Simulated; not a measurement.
How long does CCSDT(Q) take for SbH4?

SbH4 has 5 atoms, and is taken here with a charge of −1 and with spin multiplicity 3, which need not be its ground state. A run at the CCSDT(Q)/def2-SVPD level (64 basis functions) needed 88 s, on 1 thread of an Arm Neoverse V1. Every run below took under five minutes.

Neighbour distances: Sb–H 1.72 to 1.98 Å. Single points, run with an electronic-structure code. Settings: core potential. Each run used 1 thread of an Arm Neoverse V1.

Method    Basis                     Energy (hartree)  Correlation energy (hartree)  Wall time  Notes
PBE       def2-SVPD (64 functions)  −242.46865        –                             6.5 s      unrestricted
r²SCAN    def2-SVPD (64 functions)  −242.57089        –                             15 s       unrestricted
HF        def2-SVPD (64 functions)  −241.37678        –                             2.3 s      unrestricted
B3LYP     def2-SVPD (64 functions)  −242.56928        –                             4.2 s      unrestricted
HSE06     def2-SVPD (64 functions)  −242.47480        –                             9.5 s      unrestricted
PBE0      def2-SVPD (64 functions)  −242.47692        –                             5.5 s      unrestricted
B2PLYP    def2-SVPD (64 functions)  −242.17191        –                             6.0 s      9 frozen orbitals; unrestricted
MP2       def2-SVP (46 functions)   −241.47400        −0.12243                      1.6 s      9 frozen orbitals; unrestricted
RPA@PBE   def2-SVPD (64 functions)  −241.66520        −0.31273                      8.5 s      9 frozen orbitals; unrestricted
CCSD(T)   def2-SVPD (64 functions)  −241.56153        −0.18474                      16 s       9 frozen orbitals; unrestricted
CCSDT     def2-SVP (46 functions)   −241.51373        −0.17610                      12 s       9 frozen orbitals; restricted open-shell; no search from other starts
CCSDT(Q)  def2-SVPD (64 functions)  −241.56327        −0.18648                      88 s       9 frozen orbitals; unrestricted

No ratio to PBE/def2-SVPD is drawn for the higher levels, because of different settings or searches for a lower state. The highest filled level lies above zero in at least one run, where the extra charge is then held only by the finite basis. CCSDT(Q)/def2-SVPD lies 1.74 millihartree below CCSD(T)/def2-SVPD.

Another geometry was used too. Neighbour distances: Sb–H 1.81 to 1.97 Å. The geometry need not be a minimum. Single points, run with an electronic-structure code. Settings: core potential. Each run used 1 thread of an Arm Neoverse V1.

Method          Basis                      Energy (hartree)  Wall time  Notes
PBE             def2-SVPD (64 functions)   −242.49954        1.5 s      unrestricted
SC-NEVPT2(6,6)  def2-mTZVP (48 functions)  −241.52069        5.5 s      frozen core; restricted open-shell; also forces

No cost ratio is given, since the runs differ in settings. The highest filled level lies above zero in at least one run, where the extra charge is then held only by the finite basis.

The CCSDT(Q)/def2-SVPD run was launched with:
    dft run in.yaml --threads 1 --pin off --events-out ev --progress --plain --max-ram 2393MiB

Each time is the wall time of a single run on a host shared with other jobs, which makes it rough. The program was a development build of December 2026, and later builds may differ in speed. Unless noted, its times include a search for a lower state from other starts. Results belong to these settings; their convergence is not shown here.
